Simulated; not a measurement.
CH4F2Si: results and run times by method

CH4F2Si has 8 atoms, and is taken here with a charge of −1 and with spin multiplicity 2. A run at the CCSD(T)/def2-SVP level (80 basis functions) finished in 23 s, on 1 thread of an Arm Neoverse V1. Every run below took under a minute.

Neighbour distances: Si–F 1.68 Å, Si–C 1.98 Å, Si–H 1.61 Å, C–H 1.11 Å. Single points, run with an electronic-structure code. Settings: def2-SVP (80 functions); unrestricted. Hardware for each run: 1 thread of an Arm Neoverse V1.

Method   Energy (hartree)  Correlation energy (hartree)  Wall time  Notes
BLYP     −529.42852        –                             3.3 s
PBE      −529.08459        –                             3.3 s
r²SCAN   −529.35344        –                             7.8 s
HF       −527.78285        –                             1.1 s
B3LYP    −529.50773        –                             4.2 s
PBE0-D4  −529.12954        –                             4.2 s
ωB97M-V  −529.38055        –                             20 s
B2PLYP   −529.15756        –                             5.1 s      8 frozen orbitals
MP2      −528.40090        −0.61805                      1.3 s      8 frozen orbitals
RPA@PBE  −528.71593        −0.97341                      4.2 s      8 frozen orbitals
CCSD(T)  −528.44623        −0.66338                      23 s       8 frozen orbitals

No ratio to PBE is drawn for the higher levels, because of different settings or searches for a lower state. MP2 gives 93 % of the correlation energy of CCSD(T).

The CCSD(T) run was launched with:
    dft run job.yaml --threads 1 --pin off --max-ram 3480MiB --events-out events.jsonl --progress --plain --runs-dir runs

Times are wall-clock times, each measured once on a host shared with other jobs, which makes it rough. The times of the program are those of a development build of December 2026. Unless noted, its times include a search for a lower state from other starts. The results hold for the settings shown, and need not be converged.
